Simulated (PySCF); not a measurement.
# C8H10: results and run times by method

C8H10 (SMILES C#CC1CC2(CC2)C1) has 18 atoms, and is taken here as neutral and with spin multiplicity 1. A TDDFT calculation at the PBE0/def2-SVPD level (240 basis functions) needed 52 s in PySCF, on 1 thread of an Arm Neoverse V2. Every run below took under a minute.

Neighbour distances: C–C 1.20 to 1.55 Å, C–H 1.05 to 1.09 Å. TDDFT calculations with polarisability, run with PySCF 2.14.0 (with in-house routines). Settings: density fitting. Each one ran with 1 thread of an Arm Neoverse V2.
- LC-ωPBE (pcseg-1, 162 functions; 1 singlet and 5 triplets): 31 s; lowest singlet excitation 6.71 eV, HOMO–LUMO gap 13.54 eV
- PBE0 (def2-SVPD, 240 functions; 6 singlets and 2 triplets; also fields on a grid): 52 s; lowest singlet excitation 6.59 eV, HOMO–LUMO gap 8.20 eV

No cost ratio is given, since the runs differ in settings.

Each time is the wall time of a single run on a host shared with other jobs, which makes it rough. Results belong to these settings; their convergence is not shown here.
